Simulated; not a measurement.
# GaSi2H2ClF2: results and run times by method

GaSi2H2ClF2 has 8 atoms, and is taken here as neutral and with spin multiplicity 1. A run at the r²SCAN-D4/def2-SVP level (124 basis functions) needed 1.5 s, on 2 threads of an Intel Xeon 6975P-C (Granite Rapids). Every run below took under ten seconds.

Neighbour distances include: Ga–Cl 2.13 Å, Ga–Si 2.49 to 2.85 Å, Ga–F 1.85 Å, Si–Si 2.32 Å. Single points, run with an electronic-structure code. Hardware for each run: 2 threads of an Intel Xeon 6975P-C (Granite Rapids).

| Method | Basis | Energy (hartree) | HOMO–LUMO gap (eV) | Wall time | Notes |
| --- | --- | --- | --- | --- | --- |
| r²SCAN-D4 | def2-SVP (124 functions) | −3164.12651 | 2.57 | 1.5 s | no search from other starts |
| HF | STO-3G (57 functions) | −3123.90132 | – | 0.52 s |  |

No ratio is drawn from the two times, since the runs differ in settings.

The r²SCAN-D4/def2-SVP run was launched with `dft run input.yaml --threads 2 --pin off --max-ram 4350MiB --events-out events.jsonl --progress --plain --runs-dir runs`.

Times are wall-clock times, each measured once on a host shared with other jobs, which makes it rough. The program was a development build of December 2026, and later builds may differ in speed. Unless noted, its times include a search for a lower state from other starts. Results belong to these settings; their convergence is not shown here.
